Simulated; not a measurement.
GaSiNH3Br at 11 levels of theory: results, times and hardware

GaSiNH3Br has 7 atoms, and is taken here as neutral and with spin multiplicity 1. A run at the CCSD(T)/def2-TZVPP level (211 basis functions) took 2.1 min, on 4 threads of an Arm Neoverse V1. Every run below took under five minutes.

Neighbour distances include: Si–Br 2.24 Å, Ga–N 1.91 Å, Si–N 1.70 Å, Si–H 1.48 to 1.49 Å. Single points, run with an electronic-structure code. Each run used 4 threads of an Arm Neoverse V1.

Method        Basis                       Energy (hartree)  Correlation energy (hartree)  HOMO–LUMO gap (eV)  Dipole (D)  Wall time  Notes
LDA           def2-TZVPP (211 functions)  −4836.98544       –                             3.62                –           1.6 s
revPBE-D4     def2-TZVPP (211 functions)  −4844.76809       –                             3.71                –           2.6 s
B97M-V        def2-TZVPP (211 functions)  −4844.27189       –                             3.89                –           10 s
r²SCAN-D4     def2-TZVPP (211 functions)  −4845.10695       –                             4.10                2.57        6.0 s      also forces
CAM-B3LYP-D4  def2-TZVPP (211 functions)  −4845.42399       –                             7.61                –           3.9 s
HSE06-D4      def2-TZVPP (211 functions)  −4844.45229       –                             4.64                –           6.0 s
PBE0-D4       def2-TZVPP (211 functions)  −4844.45795       –                             5.40                –           5.5 s
PBE-QIDH      def2-TZVPP (211 functions)  −4843.70993       –                             –                   –           8.5 s      24 frozen orbitals
MP2           def2-QZVPP (395 functions)  −4842.43472       −1.39823                      –                   –           26 s       24 frozen orbitals
RPA@PBE       def2-TZVPP (211 functions)  −4842.13614       −1.27017                      –                   –           6.0 s      24 frozen orbitals
CCSD(T)       def2-TZVPP (211 functions)  −4841.79664       −0.86147                      –                   –           2.1 min    24 frozen orbitals

At the same numerical settings on the same kind of machine, PBE-QIDH/def2-TZVPP took about 5.5 times as long as LDA/def2-TZVPP, RPA@PBE/def2-TZVPP about 3.9 times and CCSD(T)/def2-TZVPP about 80 times. No ratio to LDA/def2-TZVPP is drawn for r²SCAN-D4/def2-TZVPP or MP2/def2-QZVPP, since the runs differ in settings.

Each time is the wall time of a single run on a shared host, where other jobs can slow it. The times of the program are those of a development build of December 2026. Unless noted, its times include a search for a lower state from other starts. The results hold for the settings shown, and need not be converged.
